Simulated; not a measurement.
Timings for C4H9FSSi: HF and r²SCAN

C4H9FSSi (SMILES C=CC(CF)[SiH2]S) has 16 atoms, and is taken here as neutral and with spin multiplicity 1. A run at the r²SCAN-D4/def2-SVP level (151 basis functions) needed 2.5 s, on 4 threads of an Arm Neoverse V1. Every run below took under ten seconds.

Neighbour distances include: Si–S 2.15 Å, Si–C 1.91 Å, C–F 1.38 Å, C–C 1.32 to 1.52 Å. Single points, computed with an electronic-structure code. Each one ran with 4 threads of an Arm Neoverse V1.

Method     Basis                     Energy (hartree)  Wall time  Notes
r²SCAN-D4  def2-SVP (151 functions)  −944.76478        2.5 s      no search from other starts
HF         STO-3G (52 functions)     −931.66227        0.22 s

No cost ratio is given, since the runs differ in settings.

The r²SCAN-D4/def2-SVP run was launched with:
    dft run input.yaml --threads 4 --pin off --max-ram 7830MiB --events-out events.jsonl --progress --plain --runs-dir runs

Each time is the wall time of a single run on a shared host, where other jobs can slow it. The program was a development build of December 2026, and later builds may differ in speed. Unless noted, its times include a search for a lower state from other starts. Results belong to these settings; their convergence is not shown here.
